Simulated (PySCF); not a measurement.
# C2H8O3SSi at 2 levels of theory: results, times and hardware

C2H8O3SSi (SMILES CS(=O)(=O)CO[SiH3]) has 15 atoms, and is taken here as neutral and with spin multiplicity 1. An NMR calculation at the PBE0/pcSseg-1 level (173 basis functions) finished in 42 s in PySCF, on 1 thread of an Arm Neoverse N1. Every run below took under a minute.

Neighbour distances include: S–O 1.44 Å, C–S 1.81 to 1.83 Å, Si–O 1.65 Å, C–O 1.36 Å. NMR calculation with field gradients, computed with PySCF 2.14.0 (with in-house routines). Settings: pcSseg-1 (173 functions); density fitting. PBE0 took 42 s on 1 thread of an Arm Neoverse N1. Result: mean C shielding 123.5 ppm, mean H shielding 27.78 ppm, HOMO–LUMO gap 8.50 eV.

Neighbour distances include: S–O 1.44 Å, C–S 1.81 to 1.83 Å, Si–O 1.65 Å, C–O 1.36 Å. NMR calculation, computed with PySCF 2.14.0 (with in-house routines). Settings: pcSseg-1 (173 functions); density fitting; continuum solvent, acetone. KT2 took 16 s on 1 thread of an Intel Xeon 6975P-C (Granite Rapids). Result: mean C shielding 121.7 ppm, mean H shielding 27.45 ppm, HOMO–LUMO gap 6.19 eV.

Times are wall-clock times, each measured once on a host shared with other jobs, which makes it rough. The results hold for the settings shown, and need not be converged.
